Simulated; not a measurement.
# How long does PBE0 take for C4H4ClF3?

C4H4ClF3 (SMILES FC(F)(F)C1CC1Cl) has 12 atoms, and is taken here as neutral and with spin multiplicity 3, which need not be its ground state. A run at the PBE0/def2-SVPD level (208 basis functions) finished in 19 s, on 2 threads of an Intel Xeon 6975P-C (Granite Rapids). Every run below took under a minute.

Neighbour distances: C–Cl 1.75 Å, C–F 1.33 to 1.34 Å, C–C 1.49 to 1.50 Å, C–H 1.09 Å. Single point, run with an electronic-structure code. Settings: def2-SVPD (208 functions); unrestricted. PBE0 took 19 s on 2 threads of an Intel Xeon 6975P-C (Granite Rapids). Result: energy −913.25228 hartree.

Another geometry was used too. Neighbour distances: C–Cl 1.75 Å, C–F 1.34 Å, C–C 1.49 to 1.50 Å, C–H 1.08 Å. Single point, computed with an electronic-structure code. Settings: def2-SVP (136 functions); unrestricted; no search from other starts. r²SCAN-D4 took 3.9 s on 2 threads of an Intel Xeon 6975P-C (Granite Rapids). Result: energy −913.57892 hartree.

The PBE0/def2-SVPD run was launched with `dft run input.yaml --threads 2 --pin off --max-ram 5220MiB --events-out events.jsonl --progress --plain --runs-dir runs`.

Each time is the wall time of a single run on a host shared with other jobs, which makes it rough. The program was a development build of December 2026, and later builds may differ in speed. Unless noted, its times include a search for a lower state from other starts. The results hold for the settings shown, and need not be converged.
